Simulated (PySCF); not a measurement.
# C5H10OSSi: results and run times by method

C5H10OSSi (SMILES CC(=S)[SiH]1CCCO1) has 18 atoms, and is taken here as neutral and with spin multiplicity 1. An NMR calculation at the PBE0/pcSseg-1 level (200 basis functions) finished in 32 s in PySCF, on 1 thread of an Arm Neoverse V2. Every run below took under a minute.

Neighbour distances include: C–S 1.63 Å, Si–O 1.63 Å, Si–C 1.89 to 1.90 Å, C–O 1.41 Å. NMR calculations, run with PySCF 2.14.0 (with in-house routines). Settings: pcSseg-1 (200 functions); density fitting. Each run used 1 thread of an Arm Neoverse V2.

| Method | Mean C shielding (ppm) | Mean H shielding (ppm) | HOMO–LUMO gap (eV) | Wall time | Notes |
| --- | --- | --- | --- | --- | --- |
| PBE0 | 87.2 | 28.65 | 3.88 | 32 s | also field gradients and a triplet excitation |
| WP04 | 75.6 | 29.14 | 2.91 | 29 s |  |

No ratio is drawn from the two times, since the runs differ in settings.

Times are wall-clock times, each measured once on a shared host, where other jobs can slow it. The results hold for the settings shown, and need not be converged.
